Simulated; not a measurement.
# ZrNH4F3 at 2 levels of theory: results, times and hardware

ZrNH4F3 has 9 atoms, and is taken here as neutral and with spin multiplicity 1. A geometry optimisation at the B3LYP/def2-SVP level (107 basis functions) took 58 s, on 2 threads of an Arm Neoverse V2. Every run below took under a minute.

Neighbour distances at the start: Zr–F 1.90 Å, Zr–H 1.85 Å, N–H 1.02 to 1.04 Å. No bond of normal length joins ZrHF3 and NH3, which come within 1.87 Å. Geometry optimisation, computed with an electronic-structure code. Settings: def2-SVP (107 functions); core potential. B3LYP took 58 s on 2 threads of an Arm Neoverse V2. Result: energy −403.75561 hartree, dipole 5.66 D.

Neighbour distances at the start: Zr–F 1.90 to 1.91 Å, Zr–H 1.86 Å, N–H 1.03 to 1.05 Å. No bond of normal length joins ZrHF3 and NH3, which come within 1.87 Å. Geometry optimisation, computed with an electronic-structure code. Settings: def2-SVP (107 functions); core potential. PBE took 56 s on 2 threads of an Arm Neoverse V1. Result: energy −403.39616 hartree, dipole 5.50 D.

The B3LYP run was launched with `dft run input.yaml --threads 2 --pin off --max-ram 3072MiB --backend cpu --events-out ev --progress --plain --runs-dir out`.

Each time is the wall time of a single run on a shared host, where other jobs can slow it. The program was a development build of December 2026, and later builds may differ in speed. Unless noted, its times include a search for a lower state from other starts. The results hold for the settings shown, and need not be converged.
